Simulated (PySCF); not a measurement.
# The cost of calculations on AsP3Se2S

AsP3Se2S has 7 atoms, and is taken here as neutral and with spin multiplicity 1. An NMR calculation at the PBE0/pcSseg-1 level (219 basis functions) finished in 2.8 min in PySCF, on 1 thread of an Intel Xeon at 2.5 GHz.

Neighbour distances include: As–Se 2.38 Å, As–S 2.25 Å, P–Se 2.23 Å, P–S 2.10 Å. NMR calculations, run with PySCF 2.14.0 (with in-house routines). Settings: pcSseg-1 (219 functions); density fitting. Each run used 1 thread of an Intel Xeon at 2.5 GHz.
- PBE0 (also field gradients, a triplet excitation and fields on a grid): 2.8 min; HOMO–LUMO gap 4.69 eV
- ωB97X-D: 2.7 min; HOMO–LUMO gap 8.06 eV

No ratio is drawn from the two times, since the runs differ in settings.

Times are wall-clock times, each measured once on a shared host, where other jobs can slow it. Results belong to these settings; their convergence is not shown here.
